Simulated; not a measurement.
# GeSi2SbH5: results and run times by method

GeSi2SbH5 has 9 atoms, and is taken here as neutral and with spin multiplicity 1. A run at the r²SCAN-D4/def2-SVP level (119 basis functions) took 3.9 s, on 2 threads of an AMD EPYC 7R43 (Zen 3).

Neighbour distances include: Ge–Sb 2.98 Å, Si–Sb 2.51 to 2.69 Å, Ge–Si 2.35 Å, Ge–H 1.48 to 1.53 Å. Single points, computed with an electronic-structure code. Hardware for each run: 2 threads of an AMD EPYC 7R43 (Zen 3).

| Method | Basis | Energy (hartree) | HOMO–LUMO gap (eV) | Wall time | Notes |
| --- | --- | --- | --- | --- | --- |
| r²SCAN-D4 | def2-SVP (119 functions) | −2898.70230 | 1.41 | 3.9 s | no search from other starts; core potential |
| HF | STO-3G (68 functions) | −8877.05559 | – | 2.9 s |  |

No cost ratio is given, since the runs differ in settings.

The r²SCAN-D4/def2-SVP run was launched with `dft run input.yaml --threads 2 --pin off --max-ram 4350MiB --events-out events.jsonl --progress --plain --runs-dir runs`.

Times are wall-clock times, each measured once on a host shared with other jobs, which makes it rough. The times of the program are those of a development build of December 2026. Unless noted, its times include a search for a lower state from other starts. Results belong to these settings; their convergence is not shown here.
